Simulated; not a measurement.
# Os2O: results and run times by method

The system is a crystal of composition Os2O. A run at the r²SCAN level (6 atoms, 12×12×4 k mesh) needed 6.6 min, on 1 thread of an AMD EPYC 7R43 (Zen 3).

Cell: 6 atoms, space group C2, edges of 2.749, 2.749 and 11.312 Å, angles of 94.4°, 94.4° and 60.8°, 12.39 Å³ per atom. Single points with forces, stress, bands on a path, DOS, Bader charges, populations and fields on a grid, computed with an electronic-structure code. Settings: a 12×12×4 k mesh; no spin polarisation. Hardware for each run: 1 thread of an AMD EPYC 7R43 (Zen 3).

| Method | Basis | Gap (eV) | Pressure (GPa) | Largest force (eV/Å) | Wall time |
| --- | --- | --- | --- | --- | --- |
| PBE | PAW, 420 eV | none | 0.0 | 0.002 | 4.0 min |
| r²SCAN | PAW, 500 eV | none | −7.4 | 0.185 | 6.6 min |

No ratio is drawn from the two times, since the runs differ in settings.

The r²SCAN run was launched with `dft run input.yaml --threads 1 --pin off --max-ram 2560MiB --backend cpu --events-out ev --progress --plain --runs-dir out`.

Times are wall-clock times, each measured once on a host shared with other jobs, which makes it rough. The times of the program are those of a development build of December 2026. Results belong to these settings; their convergence is not shown here.
